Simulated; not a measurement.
# The cost of calculations on WTeS

The system is a crystal of composition WTeS. A run at the r²SCAN level (6 atoms, 12×12×2 k mesh) took 7.2 min, on 1 thread of an Arm Neoverse V2. Every run below took under ten minutes.

Cell: 6 atoms, space group P3m1, edges of 3.357, 3.357 and 24.157 Å, angles of 90°, 90° and 120°, 39.28 Å³ per atom. Single points, computed with an electronic-structure code. Settings: a 12×12×2 k mesh; no spin polarisation. Hardware for each run: 1 thread of an Arm Neoverse V2.

| Method | Basis | Gap (eV) | Pressure (GPa) | Largest force (eV/Å) | Wall time | Notes |
| --- | --- | --- | --- | --- | --- | --- |
| PBE | PAW, 420 eV | 0.08 | – | – | 59 s | started from an earlier run; also analysis of states |
| r²SCAN | PAW, 500 eV | 0.11 | −0.9 | 0.342 | 7.2 min | also forces, stress, bands on a path, DOS, Bader charges, populations and fields on a grid |

No ratio is drawn from the two times, since the runs differ in settings.

The r²SCAN run was launched with `dft run input.yaml --threads 1 --pin off --max-ram 2560MiB --backend cpu --events-out ev --progress --plain --runs-dir out`.

Each time is the wall time of a single run on a host shared with other jobs, which makes it rough. The times of the program are those of a development build of December 2026. Gaps are read on the k mesh, which can miss the band edges. The results hold for the settings shown, and need not be converged.
